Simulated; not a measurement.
# The cost of calculations on C3HAlNa

C3HAlNa has 6 atoms, and is taken here as neutral and with spin multiplicity 2. A run at the r²SCAN-D4/def2-SVP level (80 basis functions) took 3.6 s, on 1 thread of an Intel Xeon 6975P-C (Granite Rapids). Every run below took under ten seconds.

Neighbour distances include: Na–Al 2.89 Å, Al–C 2.05 Å, Na–C 2.33 to 2.36 Å, C–C 1.40 to 1.52 Å. Single points, computed with an electronic-structure code. Settings: unrestricted. Each run used 1 thread of an Intel Xeon 6975P-C (Granite Rapids).

| Method | Basis | Energy (hartree) | Wall time | Notes |
| --- | --- | --- | --- | --- |
| r²SCAN-D4 | def2-SVP (80 functions) | −519.07521 | 3.6 s | no search from other starts |
| HF | STO-3G (34 functions) | −511.33544 | 0.34 s |  |

No ratio is drawn from the two times, since the runs differ in settings.

The r²SCAN-D4/def2-SVP run was launched with `dft run input.yaml --threads 1 --pin off --max-ram 2610MiB --events-out events.jsonl --progress --plain --runs-dir runs`.

Each time is the wall time of a single run on a host shared with other jobs, which makes it rough. The program was a development build of December 2026, and later builds may differ in speed. Unless noted, its times include a search for a lower state from other starts. Results belong to these settings; their convergence is not shown here.
